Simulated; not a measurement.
# CH4AlB at 4 levels of theory: results, times and hardware

CH4AlB (SMILES B=[CH][AlH2]) has 7 atoms, and is taken here as neutral and with spin multiplicity 1. A run at the CCSD(T)/def2-TZVPP level (160 basis functions) took 41 s, on 1 thread of an Intel Xeon at 2.5 GHz (Skylake/Cascade Lake). Every run below took under a minute.

Neighbour distances include: Al–C 1.97 Å, B–C 1.37 Å, Al–H 1.55 Å, C–H 1.08 Å. Single points, run with an electronic-structure code. Each run used 1 thread of an Intel Xeon at 2.5 GHz (Skylake/Cascade Lake).

| Method | Basis | Energy (hartree) | Wall time | Notes |
| --- | --- | --- | --- | --- |
| r²SCAN-D4 | def2-SVP (66 functions) | −307.50842 | 1.8 s | no search from other starts |
| HF | STO-3G (23 functions) | −303.01663 | 0.25 s |  |

No ratio is drawn from the two times, since the runs differ in settings.

Neighbour distances at the start include: Al–C 1.97 Å, B–C 1.38 Å, Al–H 1.55 Å, C–H 1.08 Å. Geometry optimisation, computed with an electronic-structure code. Settings: def2-TZVP (123 functions). PBE0-D4 took 17 s on 2 threads of an Arm Neoverse V2. Result: energy −307.55224 hartree, dipole 0.50 D.

Another geometry was used too. Neighbour distances include: Al–C 1.94 Å, B–C 1.36 Å, Al–H 1.59 Å, C–H 1.08 Å. Single point, computed with an electronic-structure code. Settings: def2-TZVPP (160 functions). CCSD(T) (7 frozen orbitals) took 41 s on 1 thread of an Intel Xeon at 2.5 GHz (Skylake/Cascade Lake). Result: energy −307.15838 hartree, correlation energy −0.38831 hartree.

The CCSD(T)/def2-TZVPP run was launched with `dft run input.yaml --threads 1 --pin off --max-ram 2610MiB --events-out events.jsonl --progress --plain --runs-dir runs`.

Times are wall-clock times, each measured once on a shared host, where other jobs can slow it. The times of the program are those of a development build of December 2026. Unless noted, its times include a search for a lower state from other starts. The results hold for the settings shown, and need not be converged.
